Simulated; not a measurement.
# CH3BGaO at 2 levels of theory: results, times and hardware

CH3BGaO has 7 atoms, and is taken here with a charge of +1 and with spin multiplicity 1. A run at the r²SCAN-D4/def2-SVP level (89 basis functions) finished in 1.2 s, on 2 threads of an Arm Neoverse V2. Every run below took under ten seconds.

Neighbour distances: B–O 1.30 Å, B–C 1.41 Å, O–H 0.96 Å, C–H 1.08 Å. No bond of normal length joins CH3BO and Ga, which come within 2.53 Å. Single points, computed with an electronic-structure code. Each one ran with 2 threads of an Arm Neoverse V2.

| Method | Basis | Energy (hartree) | Wall time | Notes |
| --- | --- | --- | --- | --- |
| r²SCAN-D4 | def2-SVP (89 functions) | −2064.15513 | 1.2 s | no search from other starts |
| HF | STO-3G (36 functions) | −2037.99354 | 0.52 s |  |

No cost ratio is given, since the runs differ in settings.

The r²SCAN-D4/def2-SVP run was launched with `dft run input.yaml --threads 2 --pin off --max-ram 4350MiB --events-out events.jsonl --progress --plain --runs-dir runs`.

Each time is the wall time of a single run on a shared host, where other jobs can slow it. The times of the program are those of a development build of December 2026. Unless noted, its times include a search for a lower state from other starts. The results hold for the settings shown, and need not be converged.
